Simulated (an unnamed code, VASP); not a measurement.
# How long does r²SCAN take for BaMoO3?

The system is a crystal of composition BaMoO3. A run at the r²SCAN level (5 atoms, 8×8×8 k mesh) took 56 s in the unnamed code, on 1 thread of an Arm Neoverse V1, building on an earlier run.

Starting cell: 5 atoms, space group Pm-3m, edges of 4.048 Å, angles of 90°, 13.27 Å³ per atom. Relaxations of cell and atoms, run with VASP 6.6.1. Settings: plane waves to 600 eV with PAW (Ba_sv, Mo_sv, O); a 10×10×10 k mesh; no spin polarisation. Each run used 2 MPI ranks on an Intel Xeon Platinum 8559C (Emerald Rapids).

| Method | Relaxed volume (Å³/atom) | Gap (eV) |
| --- | --- | --- |
| LDA | 12.74 | none |
| PBE | 13.50 | none |

Another cell: 5 atoms, space group Pm-3m, edges of 4.015 Å, angles of 90°, 12.94 Å³ per atom. Single point with forces, stress, bands on a path, DOS, Bader charges, populations and fields on a grid, computed with the unnamed code. Settings: plane waves to 500 eV with PAW; an 8×8×8 k mesh; no spin polarisation; started from an earlier run. r²SCAN took 56 s on 1 thread of an Arm Neoverse V1. Result: no gap, pressure 3.5 GPa.

The r²SCAN run was launched with `dft run input.yaml --threads 1 --pin off --max-ram 2560MiB --backend cpu --events-out ev --progress --plain --runs-dir out`.

Each time is the wall time of a single run on a shared host, where other jobs can slow it. The unnamed code was a development build of December 2026, and later builds may differ in speed. Results belong to these settings; their convergence is not shown here.
